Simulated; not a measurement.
# How long does CCSD(T) take for AlAs2?

AlAs2 has 3 atoms, and is taken here with a charge of −1 and with spin multiplicity 5, which need not be its ground state. A run at the CCSD(T)/def2-TZVPPD level (156 basis functions) needed 41 s, on 4 threads of an Arm Neoverse V1, building on an earlier run.

Neighbour distances: As–As 2.36 Å, Al–As 2.55 Å. Single points, run with an electronic-structure code. Settings: unrestricted; no search from other starts; started from an earlier run. Each run used 4 threads of an Arm Neoverse V1.

| Method | Basis | Energy (hartree) | Correlation energy (hartree) | Wall time | Notes |
| --- | --- | --- | --- | --- | --- |
| LDA | def2-TZVPD (151 functions) | −4706.57194 | – | 1.3 s |  |
| PBE-D4 | def2-TZVPD (151 functions) | −4713.38862 | – | 2.8 s |  |
| r²SCAN-D4 | def2-TZVPD (151 functions) | −4714.14399 | – | 8.0 s |  |
| HF | def2-TZVPD (151 functions) | −4710.32880 | – | 3.3 s |  |
| CAM-B3LYP-D4 | def2-TZVPD (151 functions) | −4714.41730 | – | 5.5 s |  |
| HSE06-D4 | def2-TZVPD (151 functions) | −4713.53217 | – | 4.0 s |  |
| PBE0-D4 | def2-TZVPD (151 functions) | −4713.53379 | – | 4.6 s |  |
| MP2 | def2-TZVPD (151 functions) | −4710.87801 | −0.54921 | 3.7 s | 23 frozen orbitals |
| RPA@PBE | def2-TZVPD (151 functions) | −4711.12873 | −0.85363 | 4.0 s | 23 frozen orbitals |
| CCSD(T) | def2-TZVPPD (156 functions) | −4710.91375 | −0.58483 | 41 s | 23 frozen orbitals |

No ratio to PBE-D4/def2-TZVPD is drawn for the higher levels, because of different settings or a start from an earlier run. The highest filled level lies above zero in at least one run, where the extra charge is then held only by the finite basis.

The CCSD(T)/def2-TZVPPD run was launched with `dft run in.yaml --threads 4 --pin off --events-out ev --progress --plain --max-ram 3916MiB`.

Times are wall-clock times, each measured once on a host shared with other jobs, which makes it rough. The times of the program are those of a development build of December 2026. The results hold for the settings shown, and need not be converged.
